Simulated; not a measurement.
# What r²SCAN and CCSD(T) cost for CH8AlSi2

CH8AlSi2 (SMILES [SiH3][CH2][Al+][SiH3]) has 12 atoms, and is taken here with a charge of +1 and with spin multiplicity 1. A run at the CCSD(T)/def2-SVP level (108 basis functions) finished in 6.0 s, on 2 threads of an Intel Xeon Platinum 8259CL (Cascade Lake).

Neighbour distances include: Al–Si 2.49 Å, Si–C 1.94 Å, Al–C 1.92 Å, Si–H 1.49 to 1.50 Å. Single points, run with an electronic-structure code. Each one ran with 2 threads of an Intel Xeon Platinum 8259CL (Cascade Lake).

| Method | Basis | Energy (hartree) | Correlation energy (hartree) | Wall time | Notes |
| --- | --- | --- | --- | --- | --- |
| MP2 | def2-TZVPP (269 functions) | −862.58382 | −0.47992 | 7.8 s | 16 frozen orbitals |
| CCSD(T) | def2-SVP (108 functions) | −862.23969 | −0.46999 | 6.0 s | 16 frozen orbitals |

No ratio is drawn from the two times, since the runs differ in settings.

Another geometry was used too. Neighbour distances include: Al–Si 2.43 Å, Si–C 1.97 Å, Al–C 1.95 Å, Si–H 1.46 to 1.49 Å. Single point, computed with an electronic-structure code. Settings: def2-SVP (108 functions); no search from other starts. r²SCAN-D4 took 2.1 s on 2 threads of an Intel Xeon Platinum 8259CL (Cascade Lake). Result: energy −863.65061 hartree, HOMO–LUMO gap 4.43 eV.

The CCSD(T)/def2-SVP run was launched with `dft run input.yaml --threads 2 --pin off --max-ram 4350MiB --events-out events.jsonl --progress --plain --runs-dir runs`.

Times are wall-clock times, each measured once on a host shared with other jobs, which makes it rough. The program was a development build of December 2026, and later builds may differ in speed. Unless noted, its times include a search for a lower state from other starts. Results belong to these settings; their convergence is not shown here.
